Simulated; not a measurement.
# GeSi2H8O: results and run times by method

GeSi2H8O has 12 atoms, and is taken here with a charge of +1 and with spin multiplicity 2. A run at the PBE0/def2-TZVPD level (252 basis functions) needed 50 s, on 2 threads of an Intel Xeon Platinum 8259CL (Cascade Lake). Every run below took under a minute.

Neighbour distances: Ge–Si 2.39 Å, Si–O 1.66 Å, Ge–H 1.54 Å, Si–H 1.49 Å. Single point, computed with an electronic-structure code. Settings: def2-TZVPD (252 functions); unrestricted. PBE0 took 50 s on 2 threads of an Intel Xeon Platinum 8259CL (Cascade Lake). Result: energy −2735.19137 hartree.

Another geometry was used too. Neighbour distances: Ge–Si 2.38 Å, Si–O 1.64 Å, Ge–H 1.54 Å, Si–H 1.48 to 1.49 Å. Single point with forces, run with an electronic-structure code. Settings: 6-31G (78 functions); unrestricted. CAM-B3LYP-D4 took 4.7 s on 4 threads of an Intel Xeon Platinum 8259CL (Cascade Lake). Result: energy −2735.31166 hartree.

The PBE0/def2-TZVPD run was launched with `dft run input.yaml --threads 2 --pin off --max-ram 4350MiB --events-out events.jsonl --progress --plain --runs-dir runs`.

Times are wall-clock times, each measured once on a host shared with other jobs, which makes it rough. The times of the program are those of a development build of December 2026. Unless noted, its times include a search for a lower state from other starts. Results belong to these settings; their convergence is not shown here.
